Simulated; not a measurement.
Timings for C4H14MoO6: BLYP, CCSD(T) and more

C4H14MoO6 (SMILES C[O][Mo]([OH])([OH])([O]C)([O]C)[O]C) has 25 atoms, and is taken here as neutral and with spin multiplicity 1. A run at the CCSD(T)/def2-TZVPP level (562 basis functions) took 90 s, on one NVIDIA H100 GPU and 11 threads of an AMD EPYC 7R13 (Zen 3). Every run below took under five minutes.

Neighbour distances: Mo–O 1.85 to 1.95 Å, C–O 1.38 to 1.39 Å, O–H 0.96 Å, C–H 1.09 to 1.10 Å. Single points, computed with an electronic-structure code. Settings: core potential. Hardware for each run: one NVIDIA H100 GPU and 11 threads of an AMD EPYC 7R13 (Zen 3).

Method        Basis                        Energy (hartree)  Correlation energy (hartree)  HOMO–LUMO gap (eV)  Dipole (D)  Wall time  Notes
BLYP-D4       def2-TZVPP (562 functions)   −680.70289        –                             3.34                –           2.5 s
revPBE-D4     def2-TZVPP (562 functions)   −680.74966        –                             3.35                –           2.2 s
B97M-V        def2-TZVPP (562 functions)   −680.69305        –                             3.71                –           3.3 s
r²SCAN-D4     def2-TZVPP (562 functions)   −680.56002        –                             3.64                1.49        3.1 s      also forces
CAM-B3LYP-D4  def2-TZVPP (562 functions)   −680.53374        –                             7.85                –           3.9 s
HSE06-D4      def2-TZVPP (562 functions)   −680.08894        –                             4.66                –           3.8 s
PBE0-D4       def2-TZVPP (562 functions)   −680.12036        –                             5.44                –           2.6 s
B2PLYP        def2-TZVPP (562 functions)   −680.28115        –                             –                   –           5.5 s      10 frozen orbitals
MP2           def2-QZVPP (1071 functions)  −679.63386        −3.00199                      –                   –           7.0 s      10 frozen orbitals
RPA@PBE       def2-TZVPP (562 functions)   −680.66829        −4.25634                      –                   –           6.5 s      10 frozen orbitals
CCSD(T)       def2-TZVPP (562 functions)   −679.51097        −2.91351                      –                   –           90 s       10 frozen orbitals

No ratio to BLYP-D4/def2-TZVPP is drawn for the higher levels, because of different settings or a GPU on a shared host.

The CCSD(T)/def2-TZVPP run was launched with:
    dft run in.yaml --threads 11 --pin off --events-out ev --progress --plain --max-ram 174080MiB --backend cuda --devices 0, --max-vram 75GiB

Each time is the wall time of a single run on a host shared with other jobs, which makes it rough. The times of the program are those of a development build of December 2026. Unless noted, its times include a search for a lower state from other starts. Results belong to these settings; their convergence is not shown here.
